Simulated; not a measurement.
# The cost of calculations on BNH4Cl

BNH4Cl has 7 atoms, and is taken here as neutral and with spin multiplicity 2. A geometry optimisation at the BHLYP-D4/def2-SVP level (66 basis functions) took 22 s, on 2 threads of an Intel Xeon Platinum 8559C (Emerald Rapids).

Neighbour distances at the start: B–Cl 1.75 Å, N–H 1.02 Å, B–H 1.19 Å. No bond of normal length joins BH2Cl and NH2, which come within 2.26 Å. Geometry optimisation, computed with an electronic-structure code. Settings: def2-SVP (66 functions); unrestricted. BHLYP-D4 took 22 s on 2 threads of an Intel Xeon Platinum 8559C (Emerald Rapids). Result: energy −541.89435 hartree, dipole 1.41 D.

Neighbour distances at the start: B–Cl 1.75 Å, N–H 1.04 Å, B–H 1.20 Å. No bond of normal length joins BH2Cl and NH2, which come within 2.26 Å. Geometry optimisation, run with an electronic-structure code. Settings: 6-31G* (57 functions); unrestricted. PBE took 31 s on 1 thread of an Arm Neoverse V1. Result: energy −541.80691 hartree, dipole 1.32 D.

The BHLYP-D4/def2-SVP run was launched with `dft run input.yaml --threads 2 --pin off --max-ram 3072MiB --backend cpu --events-out ev --progress --plain --runs-dir out`.

Each time is the wall time of a single run on a shared host, where other jobs can slow it. The program was a development build of December 2026, and later builds may differ in speed. Unless noted, its times include a search for a lower state from other starts. Results belong to these settings; their convergence is not shown here.
